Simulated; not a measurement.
Timings for ZrH3: PBE and r²SCAN

The system is a crystal of composition ZrH3. A run at the r²SCAN level (8 atoms, 14×14×14 k mesh) needed 97 s, on 1 thread of an Intel Xeon at 2.5 GHz (Skylake/Cascade Lake). Every run below took under five minutes.

Starting cell: 8 atoms, space group I4/mmm, edges of 7.778 Å, angles of 154.6°, 154.6° and 36.3°, 10.84 Å³ per atom. Relaxation of cell and atoms, computed with an electronic-structure code. Settings: plane waves to 420 eV with PAW; a 5×5×5 k mesh; no spin polarisation. PBE took 99 s on 1 thread of an Intel Xeon at 2.5 GHz (Skylake/Cascade Lake). Result: relaxed volume 7.46 Å³/atom, no gap.

A busy host probably lengthened the run of PBE.

Another cell: 8 atoms, space group I4/mmm, edges of 6.453 Å, angles of 151.9°, 151.9° and 40.1°, 7.43 Å³ per atom. Single point with forces and stress, run with an electronic-structure code. Settings: plane waves to 500 eV with PAW; a 14×14×14 k mesh; no spin polarisation. r²SCAN took 97 s on 1 thread of an Intel Xeon at 2.5 GHz (Skylake/Cascade Lake). Result: no gap, pressure −0.7 GPa, largest force 0.124 eV/Å.

The r²SCAN run was launched with:
    dft run input.yaml --threads 1 --pin off --max-ram 2560MiB --backend cpu --events-out ev --progress --plain --runs-dir out

Each time is the wall time of a single run on a shared host, where other jobs can slow it. The program was a development build of December 2026, and later builds may differ in speed. The 5×5×5 mesh is coarse, and a denser one would cost more. The results hold for the settings shown, and need not be converged.
